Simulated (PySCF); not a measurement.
# What KT3 and B3LYP cost for C6H10O

C6H10O (SMILES COC1=CCCC1) has 17 atoms, and is taken here as neutral and with spin multiplicity 1. An NMR calculation at the B3LYP/pcSseg-1 level (169 basis functions) finished in 84 s in PySCF, on 1 thread of an Intel Xeon Platinum 8488C (Sapphire Rapids). Every run below took under five minutes.

Neighbour distances: C–O 1.36 to 1.41 Å, C–C 1.33 to 1.54 Å, C–H 1.07 to 1.09 Å. NMR calculations, computed with PySCF 2.14.0 (with in-house routines). Settings: pcSseg-1 (169 functions); density fitting. Each run used 1 thread of an Intel Xeon Platinum 8488C (Sapphire Rapids).
- KT3 (also field gradients): 45 s; mean C shielding 117.8 ppm, mean H shielding 28.81 ppm, HOMO–LUMO gap 5.40 eV
- B3LYP (continuum solvent, water): 84 s; mean C shielding 110.9 ppm, mean H shielding 28.79 ppm, HOMO–LUMO gap 7.07 eV
- PBE0 (also field gradients): 36 s; mean C shielding 117.0 ppm, mean H shielding 28.79 ppm, HOMO–LUMO gap 7.51 eV

No ratio to KT3 is drawn for B3LYP or PBE0, since the runs differ in settings.

Each time is the wall time of a single run on a shared host, where other jobs can slow it. Results belong to these settings; their convergence is not shown here.
